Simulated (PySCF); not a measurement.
# What ωB97X and PBE0 cost for C6H6N2S

C6H6N2S (SMILES CCc1nscc1C#N) has 15 atoms, and is taken here as neutral and with spin multiplicity 1. An NMR calculation at the PBE0/pcSseg-1 level (190 basis functions) took 29 s in PySCF, on 1 thread of an Arm Neoverse V1. Every run below took under a minute.

Neighbour distances include: N–S 1.63 Å, C–S 1.71 Å, C–N 1.15 to 1.30 Å, C–C 1.37 to 1.53 Å. NMR calculations with field gradients, run with PySCF 2.14.0 (with in-house routines). Settings: density fitting. Each one ran with 1 thread of an Arm Neoverse V1.

| Method | Basis | Mean C shielding (ppm) | Mean H shielding (ppm) | HOMO–LUMO gap (eV) | Wall time |
| --- | --- | --- | --- | --- | --- |
| PBE0 | pcSseg-1 (190 functions) | 82.3 | 28.42 | 6.13 | 29 s |
| ωB97X | pcSseg-0 (97 functions) | 86.8 | 29.99 | 10.61 | 16 s |

No cost ratio is given, since the runs differ in settings.

Times are wall-clock times, each measured once on a shared host, where other jobs can slow it. Results belong to these settings; their convergence is not shown here.
